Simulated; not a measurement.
# Timings for KAsH2O4: PBE, HSE06 and more

The system is a crystal of composition KAsH2O4. A run at the HSE06 level (16 atoms, 4×4×4 k mesh) finished in 3.1 min, on one NVIDIA H100 GPU and 2 threads of an AMD EPYC 7R13 (Zen 3).

Cell: 16 atoms, space group Fdd2, edges of 6.453, 6.507 and 7.655 Å, angles of 53.5°, 54.1° and 72.4°, 13.05 Å³ per atom. Single points with forces, stress and bands on a path, run with an electronic-structure code. Settings: no spin polarisation. Each one ran with one NVIDIA H100 GPU and 2 threads of an AMD EPYC 7R13 (Zen 3).
- PBE (plane waves to 420 eV with PAW; 6×6×6 mesh; also fields on a grid): 23 s; gap 4.27 eV, pressure 4.3 GPa, largest force 0.712 eV/Å
- r²SCAN (plane waves to 500 eV with PAW; 6×6×6 mesh): 25 s; gap 4.85 eV, pressure 0.0 GPa, largest force 0.003 eV/Å
- HSE06 (plane waves to 420 eV with PAW; 4×4×4 mesh; also fields on a grid): 3.1 min; gap 6.08 eV, pressure −0.2 GPa, largest force 0.272 eV/Å
- PBE0 (plane waves to 420 eV with PAW; 4×4×4 mesh): 2.8 min; gap 6.85 eV, pressure −0.2 GPa, largest force 0.276 eV/Å

No ratio to PBE is drawn for r²SCAN, HSE06 or PBE0, since the runs differ in settings.

Starting cell: 16 atoms, space group Fdd2, edges of 6.602, 6.649 and 7.821 Å, angles of 53.5°, 54.1° and 72.3°, 13.95 Å³ per atom. Relaxation of cell and atoms, run with an electronic-structure code. Further output: fields on a grid. Settings: plane waves to 500 eV with PAW; a 4×4×4 k mesh; no spin polarisation. r²SCAN took 76 s on one NVIDIA H100 GPU and 2 threads of an AMD EPYC 7R13 (Zen 3). Result: relaxed volume 13.05 Å³/atom, gap 4.85 eV.

Times are wall-clock times, each measured once on a shared host, where other jobs can slow it. Other jobs may have used the GPU too. The program was a development build of December 2026, and later builds may differ in speed. Gaps are read on the k mesh, which can miss the band edges. Results belong to these settings; their convergence is not shown here.
